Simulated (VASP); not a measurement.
CaAl2O4: results and run times by method

The system is a periodic cell of composition CaAl2O4. A run at the r²SCAN level (42 atoms, 3×3×3 k mesh) took 3.8 min in VASP, on one NVIDIA H100 GPU and 4 MPI ranks on an AMD EPYC 7R13 (Zen 3). Every run below took under five minutes.

Cell: 42 atoms, space group P6_3, edges of 8.836, 8.836 and 8.203 Å, angles of 90°, 90° and 120°, 13.21 Å³ per atom. Single points with forces, stress and field gradients, run with VASP 6.6.1. Settings: a 3×3×3 k mesh; no spin polarisation.

Method  Basis                       Gap (eV)  Pressure (GPa)  Largest force (eV/Å)  Wall time  Hardware
PBE     PAW (Al, Ca_sv, O), 520 eV  4.19      0.0             0.052                 92 s       1 × NVIDIA H100 + 1 MPI rank, AMD EPYC 7R13 (Zen 3)
r²SCAN  PAW (Al, Ca_sv, O), 580 eV  4.79      −4.1            0.303                 3.8 min    1 × NVIDIA H100 + 4 MPI ranks, AMD EPYC 7R13 (Zen 3)

No cost ratio is given, since the runs differ in hardware and settings. The time of r²SCAN includes a first step with PBE, which took 96 s. A busy host probably lengthened the runs of PBE and r²SCAN.

Each step of the r²SCAN run was launched with:
    mpirun -np 4 vasp_std > vasp.out

Times are wall-clock times, each measured once on a host shared with other jobs, which makes it rough. Other jobs may have used the GPU too. Gaps are read on the k mesh, which can miss the band edges. The results hold for the settings shown, and need not be converged.
